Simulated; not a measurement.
The cost of calculations on C3H7BO

C3H7BO (SMILES OB1CCC1) has 12 atoms, and is taken here as neutral and with spin multiplicity 1. A run at the CCSD(T)/def2-SVP level (105 basis functions) finished in 23 s, on 2 threads of an Intel Xeon at 2.5 GHz (Skylake/Cascade Lake). Every run below took under a minute.

Neighbour distances include: B–O 1.35 Å, C–C 1.57 Å, B–C 1.58 to 1.59 Å, O–H 0.97 Å. Single points, computed with an electronic-structure code. Hardware for each run: 2 threads of an Intel Xeon at 2.5 GHz (Skylake/Cascade Lake).

Method   Basis                       Energy (hartree)  Correlation energy (hartree)  HOMO–LUMO gap (eV)  Dipole (D)  Wall time  Notes
PBE0     def2-TZVPD (251 functions)  −218.45969        –                             7.82                1.36        14 s       also forces
MP2      def2-TZVPP (253 functions)  −218.18884        −0.84794                      –                   –           19 s       5 frozen orbitals
CCSD(T)  def2-SVP (105 functions)    −217.85365        −0.75767                      –                   –           23 s       5 frozen orbitals

No ratio to PBE0/def2-TZVPD is drawn for MP2/def2-TZVPP or CCSD(T)/def2-SVP, since the runs differ in settings.

Another geometry was used too. Neighbour distances include: B–O 1.33 Å, C–C 1.55 Å, B–C 1.59 to 1.60 Å, O–H 0.96 Å. Single point, run with an electronic-structure code. Settings: def2-SVP (105 functions); no search from other starts. r²SCAN-D4 took 3.9 s on 2 threads of an Intel Xeon at 2.5 GHz (Skylake/Cascade Lake). Result: energy −218.34154 hartree.

The CCSD(T)/def2-SVP run was launched with:
    dft run input.yaml --threads 2 --pin off --max-ram 4350MiB --events-out events.jsonl --progress --plain --runs-dir runs

Times are wall-clock times, each measured once on a host shared with other jobs, which makes it rough. The program was a development build of December 2026, and later builds may differ in speed. Unless noted, its times include a search for a lower state from other starts. The results hold for the settings shown, and need not be converged.
